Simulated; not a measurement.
How long does PBE0 take for Ga9Sb9H24?

Ga9Sb9H24 has 42 atoms, and is taken here with a charge of +1 and with spin multiplicity 2. A run at the PBE0-D4/def2-SVP level (642 basis functions) finished in 34 s, on one NVIDIA H100 GPU and 4 threads of an AMD EPYC 7R13 (Zen 3). Every run below took under a minute.

Neighbour distances: Ga–Sb 2.65 to 2.73 Å, Sb–H 1.70 Å, Ga–H 1.56 to 1.57 Å. Single points, computed with an electronic-structure code. Settings: def2-SVP (642 functions); unrestricted; no search from other starts; density fitting; core potential. Each one ran with one NVIDIA H100 GPU and 4 threads of an AMD EPYC 7R13 (Zen 3).

Method   Energy (hartree)  Wall time  Notes
PBE-D4   −19495.62177      20 s       started from an earlier run
PBE0-D4  −19496.11948      34 s

No ratio is drawn from the two times, since the runs differ in settings.

The PBE0-D4 run was launched with:
    dft run in.yaml --threads 4 --pin off --events-out ev --progress --plain --max-ram 66560MiB --backend cuda --devices 0, --max-vram 37GiB

Each time is the wall time of a single run on a shared host, where other jobs can slow it. Other jobs may have used the GPU too. The times of the program are those of a development build of December 2026. Results belong to these settings; their convergence is not shown here.
